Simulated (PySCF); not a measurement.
# Timings for CH8Ge2OS: PW91 and PBE0

CH8Ge2OS (SMILES C[S][GeH2][O][GeH3]) has 13 atoms, and is taken here as neutral and with spin multiplicity 1. An NMR calculation at the PBE0/ANO-RCC-VDZP level (140 basis functions) took 46 s in PySCF, on 1 thread of an Arm Neoverse V1. Every run below took under a minute.

Neighbour distances include: Ge–S 2.20 Å, Ge–O 1.74 to 1.76 Å, C–S 1.83 Å, Ge–H 1.50 to 1.51 Å. NMR calculations, run with PySCF 2.14.0 (with in-house routines). Settings: density fitting. Hardware for each run: 1 thread of an Arm Neoverse V1.

| Method | Basis | Mean C shielding (ppm) | Mean H shielding (ppm) | HOMO–LUMO gap (eV) | Wall time | Notes |
| --- | --- | --- | --- | --- | --- | --- |
| PW91 | pcSseg-1 (180 functions) | 166.2 | 27.31 | 4.86 | 34 s |  |
| PBE0 | ANO-RCC-VDZP (140 functions) | 177.2 | 27.81 | 6.87 | 46 s | also fields on a grid |

No cost ratio is given, since the runs differ in settings.

Times are wall-clock times, each measured once on a shared host, where other jobs can slow it. The results hold for the settings shown, and need not be converged.
